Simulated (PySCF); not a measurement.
# C4H3BrN2Se at 2 levels of theory: results, times and hardware

C4H3BrN2Se (SMILES [SeH]c1cncnc1Br) has 11 atoms, and is taken here as neutral and with spin multiplicity 1. A run at the B3LYP/def2-SVP level (163 basis functions) took 11 s in PySCF, on 1 thread of an Arm Neoverse V2.

Neighbour distances include: C–Br 1.90 Å, C–Se 1.89 Å, C–N 1.31 to 1.32 Å, C–C 1.40 Å. NMR calculation, computed with PySCF 2.14.0 (with in-house routines). Settings: pcSseg-1 (199 functions); density fitting; continuum solvent, benzene. WP04 took 28 s on 1 thread of an Arm Neoverse V2. Result: mean C shielding 11.5 ppm, mean H shielding 24.68 ppm, HOMO–LUMO gap 4.33 eV.

The geometry is the same as above. Single point, computed with PySCF 2.14.0 (with in-house routines). Settings: def2-SVP (163 functions); density fitting; continuum solvent, benzene. B3LYP took 11 s on 1 thread of an Arm Neoverse V2. Result: energy −5238.68634 hartree, HOMO–LUMO gap 4.98 eV, dipole 1.75 D.

Each time is the wall time of a single run on a host shared with other jobs, which makes it rough. The results hold for the settings shown, and need not be converged.
